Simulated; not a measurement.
# Timings for BSnSiH3ClF: HF and r²SCAN

BSnSiH3ClF has 8 atoms, and is taken here as neutral and with spin multiplicity 1. A run at the r²SCAN-D4/def2-SVP level (105 basis functions) took 1.4 s, on 2 threads of an Intel Xeon 6975P-C (Granite Rapids). Every run below took under ten seconds.

Neighbour distances include: Sn–Cl 2.68 Å, Sn–Si 2.74 Å, Sn–F 2.07 Å, B–Cl 1.78 Å. Single points, computed with an electronic-structure code. Hardware for each run: 2 threads of an Intel Xeon 6975P-C (Granite Rapids).

| Method | Basis | Energy (hartree) | HOMO–LUMO gap (eV) | Wall time | Notes |
| --- | --- | --- | --- | --- | --- |
| r²SCAN-D4 | def2-SVP (105 functions) | −1090.16459 | 2.88 | 1.4 s | no search from other starts; core potential |
| HF | STO-3G (58 functions) | −6827.61824 | – | 0.44 s |  |

No ratio is drawn from the two times, since the runs differ in settings.

The r²SCAN-D4/def2-SVP run was launched with `dft run input.yaml --threads 2 --pin off --max-ram 4350MiB --events-out events.jsonl --progress --plain --runs-dir runs`.

Each time is the wall time of a single run on a host shared with other jobs, which makes it rough. The program was a development build of December 2026, and later builds may differ in speed. Unless noted, its times include a search for a lower state from other starts. Results belong to these settings; their convergence is not shown here.
